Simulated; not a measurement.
What PBE and CCSD(T) cost for C2H7GaOSi

C2H7GaOSi (SMILES C[CH2][Ga]1[O][SiH2]1) has 12 atoms, and is taken here as neutral and with spin multiplicity 1. A run at the CCSD(T)/def2-TZVPP level (281 basis functions) needed 6.7 min, on 4 threads of an Arm Neoverse V1. Every run below took under ten minutes.

Neighbour distances include: Ga–Si 2.28 Å, Ga–O 1.92 Å, Ga–C 1.96 Å, Si–O 1.64 Å. Single points, run with an electronic-structure code. Each run used 4 threads of an Arm Neoverse V1.

Method     Basis                       Energy (hartree)  Correlation energy (hartree)  HOMO–LUMO gap (eV)  Dipole (D)  Wall time  Notes
PBE-D4     def2-TZVPP (281 functions)  −2369.46595       –                             3.17                2.13        3.7 s      also forces
r²SCAN-D4  def2-TZVPP (281 functions)  −2369.97097       –                             3.56                2.11        7.5 s      also forces
B3LYP-D4   def2-TZVPP (281 functions)  −2370.18274       –                             4.55                2.24        8.0 s      also forces
PBE0-D4    def2-TZVPP (281 functions)  −2369.54159       –                             4.96                –           5.5 s
ωB97X-V    def2-TZVPP (281 functions)  −2369.81546       –                             9.02                –           13 s
B2PLYP     def2-TZVPP (281 functions)  −2369.47977       –                             –                   –           9.0 s      17 frozen orbitals
MP2        def2-QZVPP (540 functions)  −2368.23250       −1.23648                      –                   –           44 s       17 frozen orbitals
CCSD(T)    def2-TZVPP (281 functions)  −2367.95022       −1.01071                      –                   –           6.7 min    17 frozen orbitals

On like hardware and at like settings, r²SCAN-D4/def2-TZVPP took about 2.0 times as long as PBE-D4/def2-TZVPP, and B3LYP-D4/def2-TZVPP about 2.2 times. No ratio to PBE-D4/def2-TZVPP is drawn for the other higher levels, since the runs differ in settings.

The CCSD(T)/def2-TZVPP run was launched with:
    dft run in.yaml --threads 4 --pin off --events-out ev --progress --plain --max-ram 10444MiB

Each time is the wall time of a single run on a shared host, where other jobs can slow it. The program was a development build of December 2026, and later builds may differ in speed. Unless noted, its times include a search for a lower state from other starts. Results belong to these settings; their convergence is not shown here.
